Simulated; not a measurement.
CH3BClISi at 2 levels of theory: results, times and hardware

CH3BClISi (SMILES Cl[SiH]=CBI) has 8 atoms, and is taken here as neutral and with spin multiplicity 1. A run at the r²SCAN-D4/def2-SVP level (105 basis functions) finished in 3.9 s, on 2 threads of an Arm Neoverse N1. Every run below took under ten seconds.

Neighbour distances include: B–I 2.14 Å, Si–Cl 2.01 Å, Si–C 1.78 Å, B–C 1.49 Å. Single points, computed with an electronic-structure code. Each run used 2 threads of an Arm Neoverse N1.

Method     Basis                     Energy (hartree)  Wall time  Notes
r²SCAN-D4  def2-SVP (105 functions)  −1111.92248       3.9 s      no search from other starts; core potential
HF         STO-3G (58 functions)     −7654.41014       0.89 s

No ratio is drawn from the two times, since the runs differ in settings.

The r²SCAN-D4/def2-SVP run was launched with:
    dft run input.yaml --threads 2 --pin off --max-ram 4350MiB --events-out events.jsonl --progress --plain --runs-dir runs

Times are wall-clock times, each measured once on a shared host, where other jobs can slow it. The program was a development build of December 2026, and later builds may differ in speed. Unless noted, its times include a search for a lower state from other starts. Results belong to these settings; their convergence is not shown here.
